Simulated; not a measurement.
# HgCdO2: results and run times by method

The system is a crystal of composition HgCdO2. A run at the r²SCAN level (8 atoms, 8×10×6 k mesh) needed 53 s, on 1 thread of an AMD EPYC 9R45 (Zen 5), building on an earlier run. Every run below took under five minutes.

Cell: 8 atoms, space group Pmc2_1, edges of 5.332, 3.638 and 6.753 Å, angles of 90°, 16.38 Å³ per atom. Single points, run with an electronic-structure code. Settings: an 8×10×6 k mesh; no spin polarisation. Hardware for each run: 1 thread of an AMD EPYC 9R45 (Zen 5).
- PBE (plane waves to 420 eV with PAW; also forces, stress, bands on a path, DOS, Bader charges, populations and fields on a grid): 3.0 min; gap 0.48 eV, pressure 0.0 GPa
- r²SCAN (plane waves to 500 eV with PAW; started from an earlier run; also analysis of states): 53 s; gap 0.68 eV

No ratio is drawn from the two times, since the runs differ in settings.

The r²SCAN run was launched with `dft run input.yaml --threads 1 --pin off --max-ram 2560MiB --backend cpu --events-out ev --progress --plain --runs-dir out`.

Times are wall-clock times, each measured once on a shared host, where other jobs can slow it. The program was a development build of December 2026, and later builds may differ in speed. Gaps are read on the k mesh, which can miss the band edges. The results hold for the settings shown, and need not be converged.
